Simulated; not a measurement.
# Timings for CH5FN2SSi: PBE, CCSD(T) and more

CH5FN2SSi (SMILES NC1N[SiH](F)S1) has 11 atoms, and is taken here as neutral and with spin multiplicity 1. A run at the CCSD(T)/def2-TZVPP level (278 basis functions) took 2.3 min, on 4 threads of an Intel Xeon Platinum 8559C (Emerald Rapids). Every run below took under five minutes.

Neighbour distances include: Si–S 2.10 Å, Si–F 1.60 Å, C–S 1.93 Å, Si–N 1.70 Å. Single points, computed with an electronic-structure code. Each run used 4 threads of an Intel Xeon Platinum 8559C (Emerald Rapids).

| Method | Basis | Energy (hartree) | Correlation energy (hartree) | HOMO–LUMO gap (eV) | Dipole (D) | Wall time | Notes |
| --- | --- | --- | --- | --- | --- | --- | --- |
| PBE-D4 | def2-TZVPP (278 functions) | −937.80583 | – | 4.71 | 2.65 | 2.0 s | also forces |
| r²SCAN-D4 | def2-TZVPP (278 functions) | −938.21835 | – | 5.25 | 2.67 | 3.1 s | also forces |
| PBE0-D4 | def2-TZVPP (278 functions) | −937.87362 | – | 6.95 | – | 2.5 s |  |
| ωB97M-V | def2-TZVPP (278 functions) | −938.27309 | – | 11.06 | 2.45 | 8.5 s | also forces |
| ωB97X-V | def2-TZVPP (278 functions) | −938.20522 | – | 11.45 | – | 5.5 s |  |
| B2PLYP | def2-TZVPP (278 functions) | −937.97141 | – | – | – | 4.5 s | 14 frozen orbitals |
| MP2 | def2-QZVPP (518 functions) | −937.06703 | −1.21366 | – | – | 22 s | 14 frozen orbitals |
| CCSD(T) | def2-TZVPP (278 functions) | −937.02695 | −1.20599 | – | – | 2.3 min | 14 frozen orbitals |

With matching settings and hardware, r²SCAN-D4/def2-TZVPP took about 1.6 times as long as PBE-D4/def2-TZVPP, and ωB97M-V/def2-TZVPP about 4.3 times. No ratio to PBE-D4/def2-TZVPP is drawn for the other higher levels, since the runs differ in settings.

The CCSD(T)/def2-TZVPP run was launched with `dft run in.yaml --threads 4 --pin off --events-out ev --progress --plain --max-ram 10444MiB`.

Times are wall-clock times, each measured once on a host shared with other jobs, which makes it rough. The program was a development build of December 2026, and later builds may differ in speed. Unless noted, its times include a search for a lower state from other starts. The results hold for the settings shown, and need not be converged.
